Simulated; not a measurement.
# What PBE and CCSD(T) cost for K3F3

K3F3 has 6 atoms, and is taken here with a charge of −1 and with spin multiplicity 2. A run at the CCSD(T)/def2-SVPD level (150 basis functions) finished in 2.4 min, on 4 threads of an Intel Xeon Platinum 8259CL (Cascade Lake), building on an earlier run. Every run below took under five minutes.

Neighbour distances: K–K 3.59 to 4.72 Å, K–F 2.43 to 2.57 Å. Single points, run with an electronic-structure code. Settings: unrestricted; no search from other starts. Each run used 4 threads of an Intel Xeon Platinum 8259CL (Cascade Lake).

| Method | Basis | Energy (hartree) | Correlation energy (hartree) | Wall time | Notes |
| --- | --- | --- | --- | --- | --- |
| PBE-D4 | def2-TZVPD (228 functions) | −2098.79955 | – | 9.0 s | started from an earlier run; also forces |
| B97M-V | def2-TZVPD (228 functions) | −2099.15761 | – | 35 s | started from an earlier run |
| r²SCAN-D4 | def2-TZVPD (228 functions) | −2099.49991 | – | 17 s | started from an earlier run |
| HF | STO-3G (54 functions) | −2073.21315 | – | 1.1 s |  |
| PBE0-D4 | def2-TZVPD (228 functions) | −2098.92942 | – | 15 s | started from an earlier run |
| B2PLYP | def2-TZVPD (228 functions) | −2099.13367 | – | 16 s | 18 frozen orbitals; started from an earlier run |
| MP2 | def2-TZVPD (228 functions) | −2097.48868 | −1.32127 | 11 s | 18 frozen orbitals; started from an earlier run |
| CCSD(T) | def2-SVPD (150 functions) | −2096.44406 | −0.84661 | 2.4 min | 18 frozen orbitals; started from an earlier run |

No ratio to PBE-D4/def2-TZVPD is drawn for the higher levels, since the runs differ in settings. The highest filled level lies above zero in at least one run, where the extra charge is then held only by the finite basis.

The CCSD(T)/def2-SVPD run was launched with `dft run in.yaml --threads 4 --pin off --events-out ev --progress --plain --max-ram 4787MiB`.

Each time is the wall time of a single run on a host shared with other jobs, which makes it rough. The program was a development build of December 2026, and later builds may differ in speed. The results hold for the settings shown, and need not be converged.
